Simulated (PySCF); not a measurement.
# C4H3O at 5 levels of theory: results, times and hardware

C4H3O (SMILES [c]1ccoc1) has 8 atoms, and is taken here as neutral and with spin multiplicity 2. A run at the HSE06/def2-TZVP level (173 basis functions) needed 33 s in PySCF, on 1 thread of an Arm Neoverse N1.

Neighbour distances: C–O 1.35 to 1.36 Å, C–C 1.35 to 1.42 Å, C–H 1.09 Å. Single points, computed with PySCF 2.14.0 (with in-house routines). Settings: def2-TZVP (173 functions); unrestricted; density fitting. Hardware for each run: 1 thread of an Arm Neoverse N1.
- LDA: 18 s; energy −227.47128 hartree, dipole 0.68 D
- r²SCAN-D3(BJ): 54 s; energy −229.29199 hartree, dipole 0.60 D
- B97-2: 17 s; energy −229.32743 hartree, dipole 0.62 D
- HSE06: 33 s; energy −229.16866 hartree, dipole 0.61 D
- PBE0-D3(BJ): 18 s; energy −229.15330 hartree, dipole 0.61 D

On like hardware and at like settings, PBE0-D3(BJ) took about as long as LDA. No ratio to LDA is drawn for r²SCAN-D3(BJ), since the runs differ in settings.

Each time is the wall time of a single run on a host shared with other jobs, which makes it rough. Results belong to these settings; their convergence is not shown here.
